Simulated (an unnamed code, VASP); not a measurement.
# What PBE and G₀W₀@PBE cost for RbF

The system is a crystal of composition RbF. A run at the G₀W₀@PBE level (2 atoms, 4×4×4 k mesh) finished in 6.6 s in the unnamed code, on one NVIDIA H100 GPU and 2 threads of an AMD EPYC 7R13 (Zen 3).

Cell: 2 atoms, space group Fm-3m, edges of 3.986 Å, angles of 60°, 22.40 Å³ per atom. Single points, run with the unnamed code. Settings: no spin polarisation.

| Method | Basis | k mesh | Gap (eV) | Pressure (GPa) | Wall time | Hardware | Notes |
| --- | --- | --- | --- | --- | --- | --- | --- |
| PBE | PAW, 420 eV | 8×8×8 | 5.72 | 1.6 | 0.81 s | 2 threads, AMD EPYC 7R13 (Zen 3) | also forces, stress and bands on a path |
| r²SCAN | PAW, 500 eV | 8×8×8 | 6.37 | 0.0 | 1.4 s | 2 threads, AMD EPYC 7R13 (Zen 3) | also forces, stress and bands on a path |
| HSE06 | PAW, 420 eV | 6×6×6 | 7.64 | 0.8 | 16 s | 1 × NVIDIA H100 + 2 threads, AMD EPYC 7R13 (Zen 3) | also forces, stress and bands on a path |
| PBE0 | PAW, 420 eV | 6×6×6 | 8.41 | 0.7 | 20 s | 1 × NVIDIA H100 + 2 threads, AMD EPYC 7R13 (Zen 3) | also forces, stress, bands on a path and fields on a grid |
| G₀W₀@HSE06 | PAW, 420 eV | 4×4×4 | 9.69 | – | 44 s | 1 × NVIDIA H100 + 2 threads, AMD EPYC 7R13 (Zen 3) | 168 empty bands; screening to 140 eV; contour deformation |
| G₀W₀@LDA | PAW, 420 eV | 4×4×4 | 8.86 | – | 18 s | 1 × NVIDIA H100 + 2 threads, AMD EPYC 7R13 (Zen 3) | 168 empty bands; screening to 140 eV; contour deformation |
| G₀W₀@PBE | PAW, 420 eV | 4×4×4 | 8.98 | – | 6.6 s | 1 × NVIDIA H100 + 2 threads, AMD EPYC 7R13 (Zen 3) | 331 empty bands; screening to 220 eV; contour deformation |

No ratio to PBE is drawn for the higher levels, since the runs differ in hardware or settings. The 9.69 eV of G₀W₀@HSE06 is a quasiparticle gap; its starting point has 7.64 eV.

Starting cell: 2 atoms, space group Fm-3m, edges of 4.059 Å, angles of 60°, 23.65 Å³ per atom. Relaxations of cell and atoms, computed with VASP 6.6.1. Settings: an 8×8×8 k mesh; no spin polarisation.

| Method | Basis | Relaxed volume (Å³/atom) | Gap (eV) |
| --- | --- | --- | --- |
| PBEsol | PAW (F, Rb_sv), 600 eV | 22.02 | 5.63 |
| r²SCAN | PAW (F, Rb_sv), 660 eV | 22.36 | 6.37 |

r²SCAN includes a first relaxation with PBE.

Starting cell: 2 atoms, space group Fm-3m, edges of 3.986 Å, angles of 60°, 22.40 Å³ per atom. Relaxation of cell and atoms, run with VASP 6.6.1. Settings: plane waves to 600 eV with PAW (F, Rb_sv); a 6×6×6 k mesh; no spin polarisation. HSE06 result: relaxed volume 22.97 Å³/atom, gap 7.53 eV.

HSE06 includes a first relaxation with PBE.

Each step of the HSE06 (VASP) run was launched with `mpirun -np 4 vasp_std > vasp.out`.

Times are wall-clock times, each measured once on a host shared with other jobs, which makes it rough. Other jobs may have used the GPU too. The unnamed code was a development build of December 2026, and later builds may differ in speed. Gaps are read on the k mesh, which can miss the band edges. The results hold for the settings shown, and need not be converged.
